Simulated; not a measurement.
The cost of calculations on C4H7BO2

C4H7BO2 (SMILES CCC#CB(O)O) has 14 atoms, and is taken here as neutral and with spin multiplicity 1. A run at the CCSD(T)/def2-SVP level (133 basis functions) took 19 s, on 4 threads of an Arm Neoverse V1.

Neighbour distances include: B–O 1.36 to 1.37 Å, C–C 1.22 to 1.53 Å, B–C 1.54 Å, O–H 0.96 to 0.97 Å. Single points, run with an electronic-structure code. Hardware for each run: 4 threads of an Arm Neoverse V1.

Method   Basis                       Energy (hartree)  Correlation energy (hartree)  Wall time  Notes
MP2      def2-TZVPP (315 functions)  −331.38963        −1.21657                      6.0 s      7 frozen orbitals
CCSD(T)  def2-SVP (133 functions)    −330.85469        −1.06478                      19 s       7 frozen orbitals

No ratio is drawn from the two times, since the runs differ in settings.

Another geometry was used too. Neighbour distances include: B–O 1.35 to 1.37 Å, C–C 1.20 to 1.53 Å, B–C 1.53 Å, O–H 0.95 to 0.96 Å. Single point, computed with an electronic-structure code. Settings: def2-SVP (133 functions); no search from other starts. r²SCAN-D4 took 1.5 s on 4 threads of an Arm Neoverse V1. Result: energy −331.56795 hartree.

The CCSD(T)/def2-SVP run was launched with:
    dft run input.yaml --threads 4 --pin off --max-ram 7830MiB --events-out events.jsonl --progress --plain --runs-dir runs

Each time is the wall time of a single run on a shared host, where other jobs can slow it. The program was a development build of December 2026, and later builds may differ in speed. Unless noted, its times include a search for a lower state from other starts. Results belong to these settings; their convergence is not shown here.
